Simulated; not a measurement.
# How long does HSE06 take for LiGe24?

The system is a supercell of composition LiGe24 with a charge of +1 per cell. A run at the HSE06 level (25 atoms, 1×1×1 shifted k mesh) took 19 s, on one NVIDIA H100 GPU and 4 threads of an AMD EPYC 7R13 (Zen 3).

Cell: 25 atoms, edges of 8.026, 8.026 and 12.040 Å, angles of 60°, 21.94 Å³ per atom. Single point with forces, populations and analysis of states, computed with an electronic-structure code. Settings: plane waves to 420 eV with PAW; a 1×1×1 shifted k mesh; no spin polarisation; symmetry off. HSE06 took 19 s on one NVIDIA H100 GPU and 4 threads of an AMD EPYC 7R13 (Zen 3). Result: largest force 0.116 eV/Å.

At one k point in this cell, the results of HSE06 may be off.

Starting cell: 25 atoms, edges of 8.026, 8.026 and 12.040 Å, angles of 60°, 21.94 Å³ per atom. Its atoms' positions may differ from those above. Relaxation of the atoms, run with an electronic-structure code. Further output: populations. Settings: plane waves to 420 eV with PAW; a 1×1×1 shifted k mesh; no spin polarisation; symmetry off. PBEsol took 14 s on one NVIDIA H100 GPU and 4 threads of an AMD EPYC 7R13 (Zen 3). Result: gap 1.14 eV.

The HSE06 run was launched with `dft run in.yaml --threads 4 --pin off --max-ram 61750MiB --runs-dir r --events-out ev --progress --plain --backend cuda --devices 0, --max-vram 37GiB`.

Times are wall-clock times, each measured once on a host shared with other jobs, which makes it rough. Other jobs may have used the GPU too. The times of the program are those of a development build of December 2026. Gaps lie between the cell's highest filled and lowest empty level on the k mesh. The 1×1×1 mesh is coarse, and a denser one would cost more. The results hold for the settings shown, and need not be converged.
